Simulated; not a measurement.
# How long does CCSD(T) take for C4H5P?

C4H5P (SMILES CC=CC#P) has 10 atoms, and is taken here as neutral and with spin multiplicity 1. A run at the CCSD(T)/def2-SVP level (99 basis functions) needed 7.5 s, on 2 threads of an Intel Xeon at 2.7 GHz. Every run below took under ten seconds.

Neighbour distances: C–P 1.56 Å, C–C 1.35 to 1.49 Å, C–H 1.10 Å. Single points, run with an electronic-structure code. Each run used 2 threads of an Intel Xeon at 2.7 GHz.

| Method | Basis | Energy (hartree) | Correlation energy (hartree) | Wall time | Notes |
| --- | --- | --- | --- | --- | --- |
| MP2 | def2-TZVPP (236 functions) | −495.91156 | −0.79094 | 8.7 s | 9 frozen orbitals |
| CCSD(T) | def2-SVP (99 functions) | −495.55835 | −0.72433 | 7.5 s | 9 frozen orbitals |

No ratio is drawn from the two times, since the runs differ in settings.

Another geometry was used too. Neighbour distances: C–P 1.56 Å, C–C 1.34 to 1.49 Å, C–H 1.08 to 1.09 Å. Single point, run with an electronic-structure code. Settings: def2-SVP (99 functions); no search from other starts. r²SCAN-D4 took 1.2 s on 2 threads of an Intel Xeon at 2.7 GHz. Result: energy −496.37771 hartree.

The CCSD(T)/def2-SVP run was launched with `dft run input.yaml --threads 2 --pin off --max-ram 4350MiB --events-out events.jsonl --progress --plain --runs-dir runs`.

Times are wall-clock times, each measured once on a shared host, where other jobs can slow it. The times of the program are those of a development build of December 2026. Unless noted, its times include a search for a lower state from other starts. The results hold for the settings shown, and need not be converged.
